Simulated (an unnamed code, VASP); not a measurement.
# Timings for Ta6N5: r²SCAN

The system is a slab of composition Ta6N5. A relaxation of the atoms at the r²SCAN level (11 atoms, 12×12×1 k mesh) took 7.2 min in the unnamed code, on 1 thread of an Arm Neoverse V2.

Cell: 11 atoms, edges of 2.926, 2.926 and 35.886 Å, angles of 90°, 90° and 120°. Single point with forces and stress, computed with VASP 6.6.1. Settings: plane waves to 520 eV with PAW (N, Ta_pv); a 15×15×1 k mesh; no spin polarisation; PBEsol. Result: no gap, largest force 0.054 eV/Å.

Another structure of this composition, at the start: 11 atoms, edges of 3.109, 3.109 and 27.692 Å, angles of 90°, 90° and 120°. Relaxation of the atoms, run with the unnamed code. Further output: fields on a grid. Settings: plane waves to 500 eV with PAW; a 12×12×1 k mesh; no spin polarisation. r²SCAN took 7.2 min on 1 thread of an Arm Neoverse V2. Result: no gap.

The r²SCAN run was launched with `dft run input.yaml --threads 1 --pin off --max-ram 2560MiB --backend cpu --events-out ev --progress --plain --runs-dir out`.

Times are wall-clock times, each measured once on a shared host, where other jobs can slow it. The times of the unnamed code are those of a development build of December 2026. Results belong to these settings; their convergence is not shown here.
